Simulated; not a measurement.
MgCd3O4: results and run times by method

The system is a periodic cell of composition MgCd3O4. A run at the HSE06 level (64 atoms, 1×1×1 k mesh) needed 6.5 min, on 7 threads of an Arm Neoverse V2. Every run below took under ten minutes.

Cell: 64 atoms, space group Pm, edges of 9.196 Å, angles of 90°, 12.15 Å³ per atom. Single point with forces, populations and analysis of states, run with an electronic-structure code. Settings: plane waves to 420 eV with PAW; a 1×1×1 k mesh; no spin polarisation. HSE06 took 6.5 min on 7 threads of an Arm Neoverse V2. Result: gap 1.32 eV, largest force 0.116 eV/Å.

Starting cell: 64 atoms, space group P1, edges of 9.143 Å, angles of 90°, 11.94 Å³ per atom. Relaxation of the atoms and part of the cell, computed with an electronic-structure code. Further output: populations. Settings: plane waves to 420 eV with PAW; a 1×1×1 shifted k mesh; no spin polarisation; symmetry off. PBEsol took 1.9 min on 7 threads of an Arm Neoverse V2. Result: relaxed volume 12.15 Å³/atom, gap 1.39 eV.

The HSE06 run was launched with:
    dft run in.yaml --threads 7 --pin off --max-ram 26600MiB --runs-dir r --events-out ev --progress --plain

Each time is the wall time of a single run on a host shared with other jobs, which makes it rough. The times of the program are those of a development build of December 2026. Gaps are read on the k mesh, which can miss the band edges. Results belong to these settings; their convergence is not shown here.
